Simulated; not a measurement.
# The cost of calculations on CClF3Si

CClF3Si (SMILES FC(F)=[Si](F)Cl) has 6 atoms, and is taken here as neutral and with spin multiplicity 1. A run at the r²SCAN-D4/def2-SVP level (92 basis functions) finished in 2.6 s, on 1 thread of an Intel Xeon Platinum 8259CL (Cascade Lake). Every run below took under ten seconds.

Neighbour distances: Si–Cl 1.97 Å, Si–F 1.60 Å, Si–C 1.80 Å, C–F 1.35 Å. Single points, run with an electronic-structure code. Each one ran with 1 thread of an Intel Xeon Platinum 8259CL (Cascade Lake).

| Method | Basis | Energy (hartree) | HOMO–LUMO gap (eV) | Wall time | Notes |
| --- | --- | --- | --- | --- | --- |
| r²SCAN-D4 | def2-SVP (92 functions) | −1086.63759 | 2.67 | 2.6 s | no search from other starts |
| HF | STO-3G (38 functions) | −1071.66397 | – | 0.40 s |  |

No cost ratio is given, since the runs differ in settings.

The r²SCAN-D4/def2-SVP run was launched with `dft run input.yaml --threads 1 --pin off --max-ram 2610MiB --events-out events.jsonl --progress --plain --runs-dir runs`.

Times are wall-clock times, each measured once on a host shared with other jobs, which makes it rough. The times of the program are those of a development build of December 2026. Unless noted, its times include a search for a lower state from other starts. Results belong to these settings; their convergence is not shown here.
